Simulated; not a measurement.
# SnSiHF2: results and run times by method

SnSiHF2 has 5 atoms, and is taken here with a charge of +1 and with spin multiplicity 1. A run at the CCSD(T)/def2-TZVP level (155 basis functions) needed 27 s, on 1 thread of an Intel Xeon 6975P-C (Granite Rapids). Every run below took under a minute.

Neighbour distances: Sn–Si 2.62 Å, Sn–F 2.35 Å, Si–F 1.60 to 1.73 Å, Si–H 1.48 Å. Single points, computed with an electronic-structure code. Settings: core potential. Hardware for each run: 1 thread of an Intel Xeon 6975P-C (Granite Rapids).

| Method | Basis | Energy (hartree) | Correlation energy (hartree) | HOMO–LUMO gap (eV) | Wall time | Notes |
| --- | --- | --- | --- | --- | --- | --- |
| PBE0 | def2-TZVPD (188 functions) | −703.70033 | – | 3.28 | 5.4 s | also forces |
| CCSD(T) | def2-TZVP (155 functions) | −702.61325 | −0.91869 | – | 27 s | 11 frozen orbitals |

No cost ratio is given, since the runs differ in settings.

The CCSD(T)/def2-TZVP run was launched with `dft run input.yaml --threads 1 --pin off --max-ram 2610MiB --events-out events.jsonl --progress --plain --runs-dir runs`.

Each time is the wall time of a single run on a shared host, where other jobs can slow it. The times of the program are those of a development build of December 2026. Unless noted, its times include a search for a lower state from other starts. The results hold for the settings shown, and need not be converged.
